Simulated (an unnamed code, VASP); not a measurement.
What PBE and HSE06 cost for GaGe3

The system is a crystal of composition GaGe3. A run at the HSE06 level (4 atoms, 6×6×6 k mesh) took 2.9 min in the unnamed code, on one NVIDIA H100 GPU and 2 threads of an AMD EPYC 7R13 (Zen 3).

Cell: 4 atoms, space group Fm-3m, edges of 4.790 Å, angles of 60°, 19.43 Å³ per atom. Single points with forces and stress, run with the unnamed code. Settings: no spin polarisation.

Method  Basis        k mesh  Gap (eV)  Pressure (GPa)  Wall time  Hardware                                            Notes
PBE     PAW, 420 eV  4×4×4   none      0.3             1.1 s      2 threads, Arm Neoverse V1
r²SCAN  PAW, 500 eV  7×7×7   none      −2.5            4.5 s      2 threads, Arm Neoverse V2
HSE06   PAW, 420 eV  6×6×6   none      −1.2            2.9 min    1 × NVIDIA H100 + 2 threads, AMD EPYC 7R13 (Zen 3)  also bands on a path
PBE0    PAW, 420 eV  4×4×4   none      −1.4            22 s       2 threads, Arm Neoverse V1
PBE0    PAW, 420 eV  6×6×6   none      −1.3            33 s       1 × NVIDIA H100 + 2 threads, AMD EPYC 7R13 (Zen 3)  also fields on a grid

At the same numerical settings on the same kind of machine, PBE0 (CPU) took about 19 times as long as PBE. No ratio to PBE is drawn for r²SCAN, HSE06 or PBE0 (GPU), since the runs differ in hardware and settings.

The cell is the same as above. Single points, run with VASP 6.6.1. Settings: a 4×4×4 k mesh; no spin polarisation.

Method  Basis                     Gap (eV)  Pressure (GPa)  Hardware
LDA     PAW (Ga_d, Ge_d), 520 eV  none      −4.7            1 MPI rank, Intel Xeon Platinum 8488C (Sapphire Rapids)
r²SCAN  PAW (Ga_d, Ge_d), 520 eV  none      −1.6            1 MPI rank, Intel Xeon Platinum 8488C (Sapphire Rapids)
HSE06   PAW (Ga_d, Ge_d), 410 eV  none      −1.6            1 MPI rank, Intel Xeon

The starting cell is the same as above. Relaxations of cell and atoms, run with the unnamed code. Settings: plane waves to 420 eV with PAW; no spin polarisation.

Method  k mesh  Relaxed volume (Å³/atom)  Gap (eV)  Wall time  Hardware
PBEsol  7×7×7   18.28                     none      11 s       2 threads, Arm Neoverse V1
PBE0    4×4×4   19.06                     none      44 s       1 × NVIDIA H100 + 2 threads, AMD EPYC 7R13 (Zen 3)

No cost ratio is given, since the runs differ in hardware and settings.

Starting cell: 4 atoms, space group Fm-3m, edges of 4.912 Å, angles of 60°, 20.95 Å³ per atom. Relaxations of cell and atoms, computed with the unnamed code. Settings: no spin polarisation.

Method  Basis        k mesh    Relaxed volume (Å³/atom)  Gap (eV)  Wall time  Hardware
PBE     PAW, 420 eV  12×12×12  19.41                     none      24 s       1 thread, Intel Xeon 6975P-C (Granite Rapids)
r²SCAN  PAW, 500 eV  4×4×4     19.02                     none      21 s       1 thread, Arm Neoverse V2

No cost ratio is given, since the runs differ in hardware and settings.

The r²SCAN (unnamed code, relaxation) run was launched with:
    dft run input.yaml --threads 1 --pin off --max-ram 2560MiB --backend cpu --events-out ev --progress --plain --runs-dir out

Times are wall-clock times, each measured once on a host shared with other jobs, which makes it rough. Other jobs may have used the GPU too. The unnamed code was a development build of December 2026, and later builds may differ in speed. Results belong to these settings; their convergence is not shown here.
